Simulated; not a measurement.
# Li3: results and run times by method

Li3 has 3 atoms, and is taken here as neutral and with spin multiplicity 4, which need not be its ground state. A run at the CCSD(T)/def2-TZVPP level (57 basis functions) finished in 0.50 s, on 4 threads of an Arm Neoverse V1, building on an earlier run.

No bond of normal length joins Li, Li and Li, which come within 3.27 Å. Single points, computed with an electronic-structure code. Settings: unrestricted; no search from other starts; started from an earlier run. Each run used 4 threads of an Arm Neoverse V1.

| Method | Basis | Energy (hartree) | Correlation energy (hartree) | Wall time | Notes |
| --- | --- | --- | --- | --- | --- |
| PBE | def2-TZVP (42 functions) | −22.39937 | – | 0.35 s |  |
| B97M-V | def2-TZVP (42 functions) | −22.53387 | – | 1.1 s |  |
| r²SCAN | def2-TZVP (42 functions) | −22.45576 | – | 0.85 s |  |
| BHLYP | def2-TZVP (42 functions) | −22.45193 | – | 0.35 s |  |
| HSE06 | def2-TZVP (42 functions) | −22.40937 | – | 0.40 s |  |
| r²SCANh | def2-TZVP (42 functions) | −22.45431 | – | 0.85 s |  |
| MP2 | def2-TZVP (42 functions) | −22.39274 | −0.09682 | 0.10 s | no frozen orbitals |
| RPA@PBE | def2-TZVP (42 functions) | −22.53491 | −0.24850 | 0.40 s | no frozen orbitals |
| CCSD(T) | def2-TZVPP (57 functions) | −22.41692 | −0.11774 | 0.50 s | no frozen orbitals |

No ratio to PBE/def2-TZVP is drawn for the higher levels, because of different settings or a start from an earlier run.

The CCSD(T)/def2-TZVPP run was launched with `dft run in.yaml --threads 4 --pin off --events-out ev --progress --plain --max-ram 3916MiB`.

Each time is the wall time of a single run on a host shared with other jobs, which makes it rough. The times of the program are those of a development build of December 2026. The results hold for the settings shown, and need not be converged.
